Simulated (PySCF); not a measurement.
# C2H6DyO2 at 2 levels of theory: results, times and hardware

C2H6DyO2 has 11 atoms, and is taken here as neutral and with spin multiplicity 1. A run at the CAM-B3LYP level (117 basis functions) took 10 s in PySCF, on 2 threads of an Arm Neoverse V1, building on an earlier run.

Neighbour distances: Dy–O 2.15 Å, C–O 1.37 Å, C–H 1.11 Å. Single points with forces, computed with PySCF 2.14.0. Settings: Dy lcecp-0-SVP with ECP56, O def2-SVP, C def2-SVP, H def2-SVP (117 functions); density fitting; 10 f electrons in the core, outside the multiplicity; started from an earlier run. Each one ran with 2 threads of an Arm Neoverse V1.
- TPSS: 12 s; energy −261.13414 hartree, HOMO–LUMO gap 2.78 eV, dipole 3.80 D
- CAM-B3LYP: 10 s; energy −260.96133 hartree, HOMO–LUMO gap 6.50 eV, dipole 3.94 D

No cost ratio is given, because of a start from an earlier run.

The CAM-B3LYP run was launched with `OMP_NUM_THREADS=2 python run.py`.

Each time is the wall time of a single run on a host shared with other jobs, which makes it rough. Results belong to these settings; their convergence is not shown here.
